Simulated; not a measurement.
# The cost of calculations on K2NiF6

The system is a crystal of composition K2NiF6. A run at the r²SCAN level (9 atoms, 6×6×6 k mesh) needed 53 s, on 2 threads of an Arm Neoverse N1. Every run below took under a minute.

Cell: 9 atoms, space group Fm-3m, edges of 5.659 Å, angles of 60°, 14.24 Å³ per atom. Single points with forces and stress, computed with an electronic-structure code. Settings: no spin polarisation.
- PBE (plane waves to 420 eV with PAW; 4×4×4 mesh): 5.8 s on 1 thread of an Arm Neoverse N1; gap 1.79 eV, pressure 4.3 GPa, largest force 0.370 eV/Å
- r²SCAN (plane waves to 500 eV with PAW; 6×6×6 mesh; also Bader charges and fields on a grid): 53 s on 2 threads of an Arm Neoverse N1; gap 2.47 eV, pressure −0.3 GPa, largest force 0.156 eV/Å

No cost ratio is given, since the runs differ in hardware and settings.

The r²SCAN run was launched with `dft run input.yaml --threads 2 --pin off --max-ram 4096MiB --backend cpu --events-out ev --progress --plain --runs-dir out`.

Each time is the wall time of a single run on a shared host, where other jobs can slow it. The program was a development build of December 2026, and later builds may differ in speed. Gaps are read on the k mesh, which can miss the band edges. The results hold for the settings shown, and need not be converged.
